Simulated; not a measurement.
# What PBE and CCSD(T) cost for Si2N2H8O3

Si2N2H8O3 (SMILES N[SiH](O)O[SiH](N)O) has 15 atoms, and is taken here as neutral and with spin multiplicity 1. A run at the CCSD(T)/def2-TZVPP level (351 basis functions) finished in 17 s, on one NVIDIA H100 GPU and 2 threads of an AMD EPYC 7R13 (Zen 3). Every run below took under a minute.

Neighbour distances include: Si–O 1.63 to 1.65 Å, Si–N 1.70 Å, Si–H 1.48 Å, O–H 0.96 Å. Single points, computed with an electronic-structure code. Each run used one NVIDIA H100 GPU and 2 threads of an AMD EPYC 7R13 (Zen 3).

| Method | Basis | Energy (hartree) | Correlation energy (hartree) | HOMO–LUMO gap (eV) | Dipole (D) | Wall time | Notes |
| --- | --- | --- | --- | --- | --- | --- | --- |
| PBE-D4 | def2-TZVPP (351 functions) | −918.76786 | – | 5.99 | 1.77 | 6.0 s | also forces |
| r²SCAN-D4 | def2-TZVPP (351 functions) | −919.22521 | – | 7.01 | 1.79 | 7.5 s | also forces |
| B3LYP-D4 | def2-TZVPP (351 functions) | −919.50723 | – | 7.69 | 1.78 | 11 s | also forces |
| PBE0-D4 | def2-TZVPP (351 functions) | −918.83547 | – | 8.30 | – | 8.0 s |  |
| ωB97X-V | def2-TZVPP (351 functions) | −919.23800 | – | 12.67 | – | 15 s |  |
| B2PLYP | def2-TZVPP (351 functions) | −918.97756 | – | – | – | 14 s | 15 frozen orbitals |
| MP2 | def2-QZVPP (665 functions) | −918.02299 | −1.48879 | – | – | 16 s | 15 frozen orbitals |
| CCSD(T) | def2-TZVPP (351 functions) | −917.96423 | −1.46666 | – | – | 17 s | 15 frozen orbitals |

No ratio to PBE-D4/def2-TZVPP is drawn for the higher levels, because of different settings or a GPU on a shared host.

The CCSD(T)/def2-TZVPP run was launched with `dft run in.yaml --threads 2 --pin off --events-out ev --progress --plain --max-ram 32768MiB --backend cuda --devices 0, --max-vram 18GiB`.

Times are wall-clock times, each measured once on a shared host, where other jobs can slow it. Other jobs may have used the GPU too. The program was a development build of December 2026, and later builds may differ in speed. Unless noted, its times include a search for a lower state from other starts. The results hold for the settings shown, and need not be converged.
